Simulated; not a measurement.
The cost of calculations on C2H4Ga

C2H4Ga has 7 atoms, and is taken here as neutral and with spin multiplicity 2. A run at the r²SCAN-D4/def2-SVP level (80 basis functions) finished in 2.2 s, on 1 thread of an Intel Xeon 6975P-C (Granite Rapids). Every run below took under ten seconds.

Neighbour distances: C–C 1.29 Å, C–H 1.07 to 1.12 Å. No bond of normal length joins C2H3, Ga and H, which come within 1.97 Å. Single points, computed with an electronic-structure code. Settings: unrestricted. Hardware for each run: 1 thread of an Intel Xeon 6975P-C (Granite Rapids).

Method     Basis                    Energy (hartree)  Wall time  Notes
r²SCAN-D4  def2-SVP (80 functions)  −2002.93484       2.2 s      no search from other starts
HF         STO-3G (32 functions)    −1977.90280       2.3 s

No ratio is drawn from the two times, since the runs differ in settings. ⟨S²⟩ of the unrestricted determinant reaches 2.16, against 0.75 for a pure spin state.

The r²SCAN-D4/def2-SVP run was launched with:
    dft run input.yaml --threads 1 --pin off --max-ram 2610MiB --events-out events.jsonl --progress --plain --runs-dir runs

Times are wall-clock times, each measured once on a host shared with other jobs, which makes it rough. The program was a development build of December 2026, and later builds may differ in speed. Unless noted, its times include a search for a lower state from other starts. The results hold for the settings shown, and need not be converged.
